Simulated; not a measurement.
Timings for B8N: PBE, CCSD(T) and more

B8N has 9 atoms, and is taken here with a charge of +1 and with spin multiplicity 1. A run at the CCSD(T)/def2-TZVPP level (279 basis functions) needed 15 min, on 4 threads of an Arm Neoverse V2, building on an earlier run.

Neighbour distances: B–N 1.51 to 1.69 Å, B–B 1.55 to 1.61 Å. Single points, run with an electronic-structure code. Settings: no search from other starts; started from an earlier run. Each one ran with 4 threads of an Arm Neoverse V2.

Method     Basis                       Energy (hartree)  Correlation energy (hartree)  HOMO–LUMO gap (eV)  Wall time  Notes
PBE-D4     def2-TZVP (279 functions)   −252.60946        –                             0.79                3.5 s      also forces
r²SCAN-D4  def2-TZVP (279 functions)   −252.80821        –                             1.18                5.5 s
PBE0-D4    def2-TZVP (279 functions)   −252.62686        –                             2.56                5.5 s
ωB97M-V    def2-TZVP (279 functions)   −252.87456        –                             6.50                13 s
ωB97X-V    def2-TZVP (279 functions)   −252.88259        –                             6.81                11 s
MP2        def2-TZVP (279 functions)   −252.19549        −0.86658                      –                   5.5 s      9 frozen orbitals
CCSD(T)    def2-TZVPP (279 functions)  −252.29643        −0.96751                      –                   15 min     9 frozen orbitals

No ratio to PBE-D4/def2-TZVP is drawn for the higher levels, since the runs differ in settings.

The CCSD(T)/def2-TZVPP run was launched with:
    dft run in.yaml --threads 4 --pin off --events-out ev --progress --plain --max-ram 4787MiB

Each time is the wall time of a single run on a host shared with other jobs, which makes it rough. The program was a development build of December 2026, and later builds may differ in speed. Results belong to these settings; their convergence is not shown here.
